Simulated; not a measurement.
# The cost of calculations on AlH5SO3

AlH5SO3 has 10 atoms, and is taken here as neutral and with spin multiplicity 1. A geometry optimisation at the B3LYP-D4/def2-SVP level (103 basis functions) needed 42 s, on 2 threads of an Arm Neoverse V1. Every run below took under a minute.

Neighbour distances at the start: Al–S 2.24 Å, Al–O 1.70 Å, S–H 1.35 Å, O–H 0.96 to 0.99 Å. No bond of normal length joins AlH3SO2 and H2O, which come within 2.60 Å. Geometry optimisation, run with an electronic-structure code. Settings: def2-SVP (103 functions). B3LYP-D4 took 42 s on 2 threads of an Arm Neoverse V1. Result: energy −869.16073 hartree, dipole 3.20 D.

Neighbour distances at the start: Al–S 2.25 Å, Al–O 1.71 to 1.72 Å, S–H 1.36 Å, O–H 0.97 to 1.00 Å. No bond of normal length joins AlH3SO2 and H2O, which come within 2.60 Å. Geometry optimisation, run with an electronic-structure code. Settings: def2-SVP (103 functions). PBE took 38 s on 2 threads of an Arm Neoverse V1. Result: energy −868.55586 hartree, dipole 2.79 D.

The B3LYP-D4 run was launched with `dft run input.yaml --threads 2 --pin off --max-ram 3072MiB --backend cpu --events-out ev --progress --plain --runs-dir out`.

Each time is the wall time of a single run on a shared host, where other jobs can slow it. The times of the program are those of a development build of December 2026. Unless noted, its times include a search for a lower state from other starts. Results belong to these settings; their convergence is not shown here.
